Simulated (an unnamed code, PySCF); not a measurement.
Timings for SnHCl4F: PBE, CCSD(T) and more

SnHCl4F has 7 atoms, and is taken here as neutral and with spin multiplicity 1. A run at the CCSD(T)/def2-TZVPP level (263 basis functions) needed 4.5 min in the unnamed code, on 8 threads of an Intel Xeon at 2.5 GHz. Every run below took under five minutes.

Neighbour distances: Sn–Cl 2.29 to 2.66 Å, Sn–F 2.07 Å, Cl–H 1.50 Å. The geometry comes from a search for a transition state. Single points, computed with the unnamed code. Settings: core potential. Each run used 8 threads of an Intel Xeon at 2.5 GHz.

Method     Basis                       Energy (hartree)  Correlation energy (hartree)  HOMO–LUMO gap (eV)  Wall time  Notes
BLYP-D4    def2-TZVPP (263 functions)  −2155.75211       –                             –                   3.1 s
PBE-D4     def2-TZVPP (263 functions)  −2154.97375       –                             –                   3.1 s
B97M-V     def2-TZVPP (263 functions)  −2155.29869       –                             –                   9.1 s
r²SCAN-D4  def2-TZVPP (263 functions)  −2155.73621       –                             –                   6.0 s
B3LYP-D4   def2-TZVPP (263 functions)  −2155.94710       –                             –                   5.5 s
PBE0-D4    def2-TZVPP (263 functions)  −2155.12193       –                             5.91                6.0 s
ωB97M-V    def2-TZVPP (263 functions)  −2155.64730       –                             –                   13 s
PBE-QIDH   def2-TZVPP (263 functions)  −2154.57301       –                             –                   9.1 s      25 frozen orbitals
MP2        def2-QZVPP (449 functions)  −2153.33854       −1.67124                      –                   26 s       25 frozen orbitals
RPA@PBE    def2-TZVPP (263 functions)  −2153.59376       −2.08032                      –                   7.0 s      25 frozen orbitals
CCSD(T)    def2-TZVPP (263 functions)  −2153.05976       −1.45264                      –                   4.5 min    25 frozen orbitals

On like hardware and at like settings, PBE-QIDH/def2-TZVPP took about 2.9 times as long as PBE-D4/def2-TZVPP, RPA@PBE/def2-TZVPP about 2.3 times and CCSD(T)/def2-TZVPP about 87 times. No ratio to PBE-D4/def2-TZVPP is drawn for MP2/def2-QZVPP, since the runs differ in settings.

Neighbour distances: Sn–Cl 2.29 to 2.66 Å, Sn–F 2.07 Å, Cl–H 1.50 Å. The geometry comes from a search for a transition state. Single points, run with PySCF 2.14.0. Settings: density fitting; core potential. Hardware for each run: 2 threads of an AMD EPYC 7R43 (Zen 3).

Method     Basis                       Energy (hartree)  Correlation energy (hartree)  HOMO–LUMO gap (eV)  Dipole (D)  Notes
PBE-D4     def2-TZVPP (263 functions)  −2154.97383       –                             3.62                0.60
r²SCAN-D4  def2-TZVPP (263 functions)  −2155.73651       –                             4.12                0.62
PBE0-D4    def2-TZVPP (263 functions)  −2155.12195       –                             5.91                0.61
PBE-QIDH   def2-TZVPP (263 functions)  −2154.57283       –                             –                   –           25 frozen orbitals
MP2        def2-TZVPP (263 functions)  −2152.95727       −1.35041                      –                   –           25 frozen orbitals
CCSD(T)    def2-SVP (117 functions)    −2151.75067       −0.91700                      –                   –           25 frozen orbitals

The CCSD(T)/def2-TZVPP run was launched with:
    dft run in.yaml --threads 8 --pin off --events-out ev --progress --plain --max-ram 19148MiB

Times are wall-clock times, each measured once on a host shared with other jobs, which makes it rough. The unnamed code was a development build of December 2026, and later builds may differ in speed. Unless noted, its times include a search for a lower state from other starts. Results belong to these settings; their convergence is not shown here.
